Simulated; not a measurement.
# Timings for COSSe: PBE, CCSD(T) and more

COSSe has 4 atoms, and is taken here as neutral and with spin multiplicity 1. A run at the CCSD(T)/def2-TZVPP level (152 basis functions) took 16 s, on 2 threads of an Arm Neoverse V2. Every run below took under a minute.

Neighbour distances: Se–O 1.95 Å, C–Se 1.95 Å, C–S 1.58 Å, C–O 1.28 Å. Single points, run with an electronic-structure code. Settings: def2-TZVPP (152 functions). Each run used 2 threads of an Arm Neoverse V2.

| Method | Energy (hartree) | Correlation energy (hartree) | HOMO–LUMO gap (eV) | Wall time | Notes |
| --- | --- | --- | --- | --- | --- |
| PBE-D4 | −2912.43644 | – | – | 1.6 s |  |
| r²SCAN-D4 | −2912.97701 | – | – | 4.0 s |  |
| B3LYP-D4 | −2913.12374 | – | – | 2.4 s |  |
| PBE0-D4 | −2912.52333 | – | 3.97 | 2.5 s |  |
| ωB97M-V | −2912.88303 | – | – | 8.0 s |  |
| CCSD(T) | −2910.94808 | −0.87818 | – | 16 s | 16 frozen orbitals |

At the same numerical settings on the same kind of machine, r²SCAN-D4 took about 2.5 times as long as PBE-D4, ωB97M-V about 5.0 times and CCSD(T) about 9.7 times.

The CCSD(T) run was launched with `dft run in.yaml --threads 2 --pin off --events-out ev --progress --plain --max-ram 4352MiB`.

Times are wall-clock times, each measured once on a host shared with other jobs, which makes it rough. The program was a development build of December 2026, and later builds may differ in speed. Unless noted, its times include a search for a lower state from other starts. The results hold for the settings shown, and need not be converged.
